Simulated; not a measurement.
# Timings for C6H4ClFO: r²SCAN, CCSD(T) and more

C6H4ClFO (SMILES C#CC1C(=O)C(F)C1Cl) has 13 atoms, and is taken here as neutral and with spin multiplicity 1. A run at the CCSD(T)/def2-SVP level (150 basis functions) took 38 s, on 2 threads of an Intel Xeon Gold 6455B (Sapphire Rapids).

Neighbour distances include: C–Cl 1.77 Å, C–F 1.34 Å, C–O 1.19 Å, C–C 1.21 to 1.56 Å. Single points, computed with an electronic-structure code. Hardware for each run: 2 threads of an Intel Xeon Gold 6455B (Sapphire Rapids).
- MP2 (def2-TZVPP, 346 functions; 13 frozen orbitals): 14 s; energy −864.99105 hartree, correlation energy −1.59755 hartree
- CCSD(T) (def2-SVP, 150 functions; 13 frozen orbitals): 38 s; energy −864.12425 hartree, correlation energy −1.36345 hartree

No ratio is drawn from the two times, since the runs differ in settings.

Another geometry was used too. Neighbour distances include: C–Cl 1.77 Å, C–F 1.36 Å, C–O 1.19 Å, C–C 1.20 to 1.55 Å. Single point, run with an electronic-structure code. Settings: def2-SVP (150 functions); no search from other starts. r²SCAN-D4 took 1.8 s on 2 threads of an Intel Xeon Gold 6455B (Sapphire Rapids). Result: energy −865.49715 hartree, HOMO–LUMO gap 3.78 eV.

The CCSD(T)/def2-SVP run was launched with `dft run input.yaml --threads 2 --pin off --max-ram 5220MiB --events-out events.jsonl --progress --plain --runs-dir runs`.

Times are wall-clock times, each measured once on a shared host, where other jobs can slow it. The times of the program are those of a development build of December 2026. Unless noted, its times include a search for a lower state from other starts. The results hold for the settings shown, and need not be converged.
